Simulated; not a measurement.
# The cost of calculations on CH2BClS2

CH2BClS2 (SMILES S=CB(S)Cl) has 7 atoms, and is taken here as neutral and with spin multiplicity 1. A run at the CCSD(T)/def2-TZVPP level (216 basis functions) needed 1.7 min, on 2 threads of an Arm Neoverse V2.

Neighbour distances include: C–S 1.61 Å, B–Cl 1.74 Å, B–S 1.79 Å, B–C 1.57 Å. Single points, run with an electronic-structure code. Each one ran with 2 threads of an Arm Neoverse V2.

| Method | Basis | Energy (hartree) | Correlation energy (hartree) | HOMO–LUMO gap (eV) | Dipole (D) | Wall time | Notes |
| --- | --- | --- | --- | --- | --- | --- | --- |
| LDA | def2-TZVPP (216 functions) | −1315.99013 | – | 1.10 | – | 1.9 s |  |
| BLYP-D4 | def2-TZVPP (216 functions) | −1320.83737 | – | 1.21 | – | 3.3 s |  |
| B97M-V | def2-TZVPP (216 functions) | −1320.54399 | – | 1.61 | – | 13 s |  |
| r²SCAN-D4 | def2-TZVPP (216 functions) | −1320.72852 | – | 1.44 | 2.25 | 8.0 s | also forces |
| HSE06-D4 | def2-TZVPP (216 functions) | −1320.31888 | – | 2.48 | – | 4.9 s |  |
| PBE0-D4 | def2-TZVPP (216 functions) | −1320.34532 | – | 3.26 | – | 4.5 s |  |
| ωB97X-V | def2-TZVPP (216 functions) | −1320.64017 | – | 7.79 | – | 11 s |  |
| PBE-QIDH | def2-TZVPP (216 functions) | −1320.07128 | – | – | – | 8.5 s | 17 frozen orbitals |
| MP2 | def2-QZVPP (384 functions) | −1319.27131 | −0.85333 | – | – | 24 s | 17 frozen orbitals |
| RPA@PBE | def2-TZVPP (216 functions) | −1319.62846 | −1.30905 | – | – | 7.0 s | 17 frozen orbitals |
| CCSD(T) | def2-TZVPP (216 functions) | −1319.26403 | −0.88331 | – | – | 1.7 min | 17 frozen orbitals |

On like hardware and at like settings, PBE-QIDH/def2-TZVPP took about 4.5 times as long as LDA/def2-TZVPP, RPA@PBE/def2-TZVPP about 3.7 times and CCSD(T)/def2-TZVPP about 54 times. No ratio to LDA/def2-TZVPP is drawn for r²SCAN-D4/def2-TZVPP or MP2/def2-QZVPP, since the runs differ in settings.

The CCSD(T)/def2-TZVPP run was launched with `dft run in.yaml --threads 2 --pin off --events-out ev --progress --plain --max-ram 4352MiB`.

Times are wall-clock times, each measured once on a host shared with other jobs, which makes it rough. The program was a development build of December 2026, and later builds may differ in speed. Unless noted, its times include a search for a lower state from other starts. The results hold for the settings shown, and need not be converged.
